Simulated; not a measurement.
# Al15N15F: results and run times by method

The system is a supercell of composition Al15N15F with a charge of −1 per cell. A run at the HSE06 level (31 atoms, 1×1×1 shifted k mesh) took 6.6 s, on 8 threads of an Intel Xeon 6975P-C (Granite Rapids), building on an earlier run. Every run below took under ten seconds.

Cell: 31 atoms, edges of 6.260, 6.260 and 10.035 Å, angles of 90°, 90° and 120°, 10.98 Å³ per atom. Single points with forces, computed with an electronic-structure code. Settings: a 1×1×1 shifted k mesh; no spin polarisation. Hardware for each run: 8 threads of an Intel Xeon 6975P-C (Granite Rapids).

| Method | Basis | Gap (eV) | Largest force (eV/Å) | Wall time | Notes |
| --- | --- | --- | --- | --- | --- |
| PBE | PAW (an earlier set), 550 eV | 4.16 | 0.017 | 1.5 s |  |
| r²SCAN | PAW (an earlier set), 500 eV | 4.74 | 0.233 | 2.1 s |  |
| HSE06 | PAW (an earlier set), 420 eV | 5.53 | 0.244 | 6.6 s | started from an earlier run; also populations and analysis of states |

No ratio to PBE is drawn for r²SCAN or HSE06, since the runs differ in settings.

The HSE06 run was launched with `dft run input.yaml --threads 8 --pin off --max-ram 19783MiB --backend cpu --events-out ev --progress --plain --runs-dir out`.

Each time is the wall time of a single run on a host shared with other jobs, which makes it rough. The program was a development build of December 2026, and later builds may differ in speed. Gaps lie between the cell's highest filled and lowest empty level on the k mesh. The 1×1×1 mesh is coarse, and a denser one would cost more. The results hold for the settings shown, and need not be converged.
